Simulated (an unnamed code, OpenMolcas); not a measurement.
# C2H5B: results and run times by method

C2H5B has 8 atoms, and is taken here as neutral and with spin multiplicity 1. A run at the CCSD(T)/def2-TZVP level (123 basis functions) took 13 s in the unnamed code, on 1 thread of an Arm Neoverse V1.

Neighbour distances: C–C 1.54 Å, B–C 1.53 Å, C–H 1.10 Å, B–H 1.20 Å. Single points, computed with the unnamed code. Settings: def2-TZVP (123 functions). Each one ran with 1 thread of an Arm Neoverse V1.

| Method | Energy (hartree) | Correlation energy (hartree) | Wall time | Notes |
| --- | --- | --- | --- | --- |
| PBE | −103.88107 | – | 2.1 s |  |
| SVWN5 | −102.99699 | – | 1.2 s |  |
| r²SCAN | −103.96872 | – | 4.5 s |  |
| HF | −103.29991 | – | 0.95 s |  |
| B3LYP | −104.04960 | – | 2.6 s |  |
| PBE0-D4 | −103.90570 | – | 2.4 s |  |
| ωB97M-V | −103.97683 | – | 9.3 s |  |
| B2PLYP | −103.92871 | – | 4.5 s | 3 frozen orbitals |
| MP2 | −103.72274 | −0.42283 | 1.5 s | 3 frozen orbitals |
| CCSD(T) | −103.77499 | −0.47508 | 13 s | 3 frozen orbitals |

At the same numerical settings on the same kind of machine, B3LYP took about 1.2 times as long as PBE, and B2PLYP about 2.1 times. No ratio to PBE is drawn for the other higher levels, since the runs differ in settings. MP2 gives 89 % of the correlation energy of CCSD(T).

Another geometry was used too. Neighbour distances: C–C 1.53 Å, B–C 1.53 Å, C–H 1.08 Å, B–H 1.15 Å. Single points, run with OpenMolcas 26.06. Hardware for each run: 1 thread of an Arm Neoverse V1.

| Method | Basis | Energy (hartree) | Correlation energy (hartree) | HOMO–LUMO gap (eV) | Dipole (D) | Notes |
| --- | --- | --- | --- | --- | --- | --- |
| BLYP | 6-311+G** (96 functions) | −103.96638 | – | 3.78 | 0.30 | also forces |
| HF | def2-SVP (67 functions) | −103.18933 | – | 12.97 | 0.09 | also forces |
| PBE0 | def2-SVP (67 functions) | −103.79035 | – | 6.11 | 0.34 | also forces |
| B2PLYP | 6-31G (37 functions) | −103.79396 | – | – | – | 3 frozen orbitals |
| MP2 | cc-pVDZ (67 functions) | −103.62477 | −0.35551 | – | – | 3 frozen orbitals |
| CCSD | 6-311+G** (96 functions) | −103.70257 | −0.41423 | – | – | 3 frozen orbitals; Cholesky decomposition |

The CCSD(T)/def2-TZVP run was launched with `dft run run.yaml --threads 1 --pin off --max-ram 3480MiB --events-out events.jsonl --progress --plain --runs-dir runs`.

Times are wall-clock times, each measured once on a shared host, where other jobs can slow it. The unnamed code was a development build of December 2026, and later builds may differ in speed. Unless noted, its times include a search for a lower state from other starts. The results hold for the settings shown, and need not be converged.
